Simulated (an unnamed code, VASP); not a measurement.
# Timings for RhPt: PBE and r²SCAN

The system is a crystal of composition RhPt. A run at the r²SCAN level (2 atoms, 12×12×9 k mesh) needed 2.6 min in VASP, with 1 MPI rank on an Intel Xeon Platinum 8375C (Ice Lake).

Starting cell: 2 atoms, space group P4/mmm, edges of 2.833, 2.833 and 3.714 Å, angles of 90°, 14.91 Å³ per atom. Relaxation of cell and atoms, run with the unnamed code. Settings: plane waves to 420 eV with PAW; a 20×20×16 k mesh; no spin polarisation. PBE result: relaxed volume 14.83 Å³/atom, no gap.

Another cell: 2 atoms, space group P4/mmm, edges of 2.813, 2.813 and 3.850 Å, angles of 90°, 15.23 Å³ per atom. Single point with forces, stress and populations, computed with VASP 6.6.1. Settings: plane waves to 520 eV with PAW (Pt, Rh_pv); a 12×12×9 k mesh; no spin polarisation. r²SCAN took 2.6 min with 1 MPI rank on an Intel Xeon Platinum 8375C (Ice Lake). Result: no gap, pressure −11.1 GPa.

The time of r²SCAN includes a first step with PBE, which took 41 s.

Each step of the r²SCAN run was launched with `mpirun -np 1 vasp_std > vasp.out`.

Each time is the wall time of a single run on a host shared with other jobs, which makes it rough. The results hold for the settings shown, and need not be converged.
